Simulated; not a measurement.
# How long does r²SCAN take for Cr14?

The system is a slab of composition Cr14. A run at the r²SCAN level (14 atoms, 16×11×1 k mesh) needed 1.7 min, on 8 threads of an Intel Xeon Platinum 8259CL (Cascade Lake). Every run below took under five minutes.

Cell: 14 atoms, edges of 2.885, 4.080 and 48.280 Å, angles of 90°. Single points, run with an electronic-structure code. Settings: a 16×11×1 k mesh; no spin polarisation. Hardware for each run: 8 threads of an Intel Xeon Platinum 8259CL (Cascade Lake).

| Method | Basis | Gap (eV) | Wall time | Notes |
| --- | --- | --- | --- | --- |
| LDA | PAW, 420 eV | none | 43 s |  |
| PBE | PAW, 420 eV | none | 32 s |  |
| r²SCAN | PAW, 500 eV | none | 1.7 min | also fields on a grid |

No ratio to PBE is drawn for r²SCAN, since the runs differ in settings.

The r²SCAN run was launched with `dft run input.yaml --threads 8 --pin off --max-ram 24576MiB --backend cpu --events-out ev --progress --plain --runs-dir out`.

Each time is the wall time of a single run on a shared host, where other jobs can slow it. The program was a development build of December 2026, and later builds may differ in speed. Results belong to these settings; their convergence is not shown here.
